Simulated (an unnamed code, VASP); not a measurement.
# P at 3 levels of theory: results, times and hardware

The system is a crystal of composition P.

Cell: 8 atoms, space group I-42d, edges of 6.434 Å, angles of 104.5°, 104.5° and 120°, 24.97 Å³ per atom. Single points with forces, stress, bands on a path, DOS, Bader charges, populations and fields on a grid, computed with the unnamed code. Settings: plane waves to 420 eV with PAW; a 6×6×6 k mesh; no spin polarisation. Each run used 4 threads of an Intel Xeon 6975P-C (Granite Rapids).

| Method | Gap (eV) | Pressure (GPa) | Largest force (eV/Å) | Wall time |
| --- | --- | --- | --- | --- |
| PBE | 1.60 | 0.0 | 0.002 | 30 s |
| PBEsol | 1.51 | −1.8 | 0.088 | 29 s |

Starting cell: 2 atoms, space group I4_1/amd, edges of 4.484 Å, angles of 97.4°, 97.4° and 137.8°, 28.24 Å³ per atom. Relaxation of cell and atoms, run with VASP 6.6.1. Settings: plane waves to 550 eV with PAW (P); a 6×6×6 k mesh; no spin polarisation; r²SCAN. Result: relaxed volume 15.01 Å³/atom, no gap.

r²SCAN includes a first relaxation with PBE.

Each step of the r²SCAN run was launched with `mpirun -np 1 vasp_std > vasp.out`.

Times are wall-clock times, each measured once on a shared host, where other jobs can slow it. The unnamed code was a development build of December 2026, and later builds may differ in speed. Gaps are read on the k mesh, which can miss the band edges. The results hold for the settings shown, and need not be converged.
